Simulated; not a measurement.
# What PBE and PBE0 cost for TeF6

TeF6 has 7 atoms, and is taken here with a charge of +1 and with spin multiplicity 2. A run at the PBE0-D4/def2-SVP level (110 basis functions) needed 3.5 s, on 4 threads of an Arm Neoverse V1. Every run below took under a minute.

Neighbour distances: Te–F 1.80 to 1.95 Å. Single points, computed with an electronic-structure code. Settings: unrestricted; core potential. Each one ran with 4 threads of an Arm Neoverse V1.

| Method | Basis | Energy (hartree) | Wall time | Notes |
| --- | --- | --- | --- | --- |
| LDA | def2-TZVPP | −862.70383 | 7.5 s |  |
| PBE-D4 | def2-TZVPP | −866.31987 | 11 s |  |
| r²SCAN-D4 | def2-TZVPP | −866.73919 | 20 s |  |
| B3LYP-D4 | def2-TZVPP | −866.93234 | 10 s |  |
| PBE0-D4 | def2-SVP (110 functions) | −865.45964 | 3.5 s |  |
| ωB97M-V | def2-TZVPP | −866.67847 | 39 s |  |
| B2PLYP | def2-TZVPP | −866.35217 | 21 s | 10 frozen orbitals |

No ratio to PBE-D4/def2-TZVPP is drawn for the higher levels, because of different settings or searches for a lower state.

The PBE0-D4/def2-SVP run was launched with `dft run input.yaml --threads 4 --pin off --max-ram 10240MiB --backend cpu --events-out ev --progress --plain --runs-dir out`.

Times are wall-clock times, each measured once on a shared host, where other jobs can slow it. The program was a development build of December 2026, and later builds may differ in speed. Unless noted, its times include a search for a lower state from other starts. Results belong to these settings; their convergence is not shown here.
